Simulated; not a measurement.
# Sr8Ti7MoO24 at 2 levels of theory: results, times and hardware

The system is a supercell of composition Sr8Ti7MoO24. A run at the HSE06 level (40 atoms, 1×1×1 shifted k mesh) took 6.2 min, on 7 threads of an Arm Neoverse V2. Every run below took under ten minutes.

Starting cell: 40 atoms, edges of 7.783 Å, angles of 90°, 11.79 Å³ per atom. Relaxation of the atoms, computed with an electronic-structure code. Further output: populations. Settings: plane waves to 420 eV with PAW; a 1×1×1 shifted k mesh; no spin polarisation; symmetry off. PBEsol took 47 s on 7 threads of an Arm Neoverse V2. Result: no gap.

Cell: 40 atoms, edges of 7.783 Å, angles of 90°, 11.79 Å³ per atom. Its atoms' positions may differ from those above. Single point with forces, populations and analysis of states, computed with an electronic-structure code. Settings: plane waves to 420 eV with PAW; a 1×1×1 shifted k mesh; no spin polarisation; symmetry off. HSE06 took 6.2 min on 7 threads of an Arm Neoverse V2. Result: gap 0.92 eV, largest force 0.791 eV/Å.

The forces show that the atoms are well away from equilibrium.

The HSE06 run was launched with `dft run in.yaml --threads 7 --pin off --max-ram 13300MiB --runs-dir r --events-out ev --progress --plain`.

Times are wall-clock times, each measured once on a shared host, where other jobs can slow it. The times of the program are those of a development build of December 2026. Gaps lie between the cell's highest filled and lowest empty level on the k mesh. The 1×1×1 mesh is coarse, and a denser one would cost more. Results belong to these settings; their convergence is not shown here.
